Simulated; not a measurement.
# C7H7NO5W at 4 levels of theory: results, times and hardware

C7H7NO5W has 21 atoms, and is taken here with a charge of +1 and with spin multiplicity 2. A run at the PBE0-D4/def2-SVP level (249 basis functions) finished in 52 s, on 4 threads of an Arm Neoverse V1. Every run below took under five minutes.

Neighbour distances include: W–N 2.37 Å, W–C 2.00 to 2.06 Å, C–O 1.16 to 1.17 Å, C–N 1.48 Å. Single points, run with an electronic-structure code. Settings: unrestricted; no search from other starts; core potential. Each run used 4 threads of an Arm Neoverse V1.

| Method | Basis | Energy (hartree) | Wall time | Notes |
| --- | --- | --- | --- | --- |
| PBE-D4 | def2-SVP (249 functions) | −767.55427 | 20 s | started from an earlier run |
| r²SCAN-D4 | def2-SVP (249 functions) | −767.92107 | 73 s | started from an earlier run |
| HF | def2-mTZVP (329 functions) | −764.36541 | 57 s | also forces |
| PBE0-D4 | def2-SVP (249 functions) | −767.46724 | 52 s |  |

No ratio to PBE-D4/def2-SVP is drawn for r²SCAN-D4/def2-SVP or PBE0-D4/def2-SVP, because of different settings or a start from an earlier run.

The PBE0-D4/def2-SVP run was launched with `dft run in.yaml --threads 4 --pin off --events-out ev --progress --plain --max-ram 6963MiB`.

Each time is the wall time of a single run on a host shared with other jobs, which makes it rough. The times of the program are those of a development build of December 2026. Results belong to these settings; their convergence is not shown here.
